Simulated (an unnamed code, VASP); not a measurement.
# PtPb: results and run times by method

The system is a crystal of composition PtPb.

Starting cell: 4 atoms, space group P6_3/mmc, edges of 4.260, 4.260 and 5.470 Å, angles of 90°, 90° and 120°, 21.49 Å³ per atom. Relaxations of cell and atoms, run with the unnamed code. Settings: no spin polarisation.
- PBE (plane waves to 420 eV with PAW; 6×6×4 mesh): 39 s on 1 thread of an Intel Xeon Platinum 8488C (Sapphire Rapids); relaxed volume 23.54 Å³/atom, no gap
- r²SCAN (plane waves to 500 eV with PAW; 15×15×10 mesh; also fields on a grid): 4.8 min on 2 threads of an Intel Xeon Platinum 8488C (Sapphire Rapids); relaxed volume 22.70 Å³/atom, no gap

No ratio is drawn from the two times, since the runs differ in hardware and settings.

Another cell: 4 atoms, space group P6_3/mmc, edges of 4.331, 4.331 and 5.510 Å, angles of 90°, 90° and 120°, 22.38 Å³ per atom. Single point with forces and stress, computed with VASP 6.6.1. Settings: plane waves to 400 eV with PAW (Pb_d, Pt); a 3×3×2 k mesh; no spin polarisation; HSE06. Result: no gap, pressure −2.4 GPa.

HSE06 includes a first step with PBE.

Each step of the HSE06 run was launched with `mpirun -np 1 vasp_std > vasp.out`.

Each time is the wall time of a single run on a host shared with other jobs, which makes it rough. The unnamed code was a development build of December 2026, and later builds may differ in speed. The 3×3×2 mesh is coarse, and a denser one would cost more. Results belong to these settings; their convergence is not shown here.
